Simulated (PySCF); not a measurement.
# C9H8: results and run times by method

C9H8 (SMILES C#CC=CC1CC1C#C) has 17 atoms, and is taken here as neutral and with spin multiplicity 1. An NMR calculation at the PBE0/pcSseg-1 level (193 basis functions) took 22 s in PySCF, on 1 thread of an Arm Neoverse V2. Every run below took under a minute.

Neighbour distances: C–C 1.20 to 1.52 Å, C–H 1.05 to 1.08 Å. NMR calculations with field gradients, computed with PySCF 2.14.0 (with in-house routines). Settings: density fitting. Each run used 1 thread of an Arm Neoverse V2.
- BHandHLYP (6-31G-J, 140 functions): 16 s; mean C shielding 120.8 ppm, mean H shielding 30.57 ppm, HOMO–LUMO gap 7.84 eV
- PBE0 (pcSseg-1, 193 functions): 22 s; mean C shielding 111.8 ppm, mean H shielding 29.12 ppm, HOMO–LUMO gap 5.73 eV

No cost ratio is given, since the runs differ in settings.

Times are wall-clock times, each measured once on a shared host, where other jobs can slow it. Results belong to these settings; their convergence is not shown here.
